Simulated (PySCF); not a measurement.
# C4H7N at 3 levels of theory: results, times and hardware

C4H7N (SMILES C=NC1CC1) has 12 atoms, and is taken here as neutral and with spin multiplicity 1. An NMR calculation at the PBE0/pcSseg-1 level (120 basis functions) needed 17 s in PySCF, on 1 thread of an Arm Neoverse V1.

Neighbour distances: C–N 1.25 to 1.40 Å, C–C 1.49 to 1.51 Å, C–H 1.08 to 1.10 Å. NMR calculations, run with PySCF 2.14.0 (with in-house routines). Settings: density fitting.
- revPBE (3-21G, 59 functions): 4.2 s on 1 thread of an Arm Neoverse V1; mean C shielding 155.1 ppm, mean H shielding 29.76 ppm, HOMO–LUMO gap 4.47 eV
- PBE0 (pcSseg-1, 120 functions; also field gradients and fields on a grid): 17 s on 1 thread of an Arm Neoverse V1; mean C shielding 131.1 ppm, mean H shielding 28.63 ppm, HOMO–LUMO gap 7.16 eV
- ωB97X (pcSseg-1, 120 functions; also field gradients): 11 s on 1 thread of an Intel Xeon Platinum 8375C (Ice Lake); mean C shielding 134.6 ppm, mean H shielding 28.78 ppm, HOMO–LUMO gap 11.92 eV

No ratio to revPBE/3-21G is drawn for PBE0/pcSseg-1 or ωB97X/pcSseg-1, since the runs differ in hardware or settings.

Each time is the wall time of a single run on a host shared with other jobs, which makes it rough. The results hold for the settings shown, and need not be converged.
